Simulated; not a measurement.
What r²SCAN and HSE06 cost for BeSi11O24

The system is a supercell of composition BeSi11O24 with a charge of −2 per cell. A run at the HSE06 level (36 atoms, 1×1×1 shifted k mesh) finished in 9.3 s, on one NVIDIA H100 GPU and 4 threads of an AMD EPYC 7R13 (Zen 3).

Cell: 36 atoms, edges of 9.902, 9.902 and 5.443 Å, angles of 90°, 90° and 120°, 12.84 Å³ per atom. Single points with forces, populations and analysis of states, run with an electronic-structure code. Settings: a 1×1×1 shifted k mesh; no spin polarisation; symmetry off.

Method  Basis        Gap (eV)  Largest force (eV/Å)  Wall time  Hardware
r²SCAN  PAW, 500 eV  6.03      0.362                 15 s       4 threads, AMD EPYC 7R13 (Zen 3)
HSE06   PAW, 420 eV  7.21      0.478                 9.3 s      1 × NVIDIA H100 + 4 threads, AMD EPYC 7R13 (Zen 3)

No ratio is drawn from the two times, since the runs differ in hardware and settings.

The HSE06 run was launched with:
    dft run in.yaml --threads 4 --pin off --max-ram 42750MiB --runs-dir r --events-out ev --progress --plain --backend cuda --devices 0, --max-vram 37GiB

Times are wall-clock times, each measured once on a shared host, where other jobs can slow it. Other jobs may have used the GPU too. The program was a development build of December 2026, and later builds may differ in speed. Gaps lie between the cell's highest filled and lowest empty level on the k mesh. The 1×1×1 mesh is coarse, and a denser one would cost more. The results hold for the settings shown, and need not be converged.
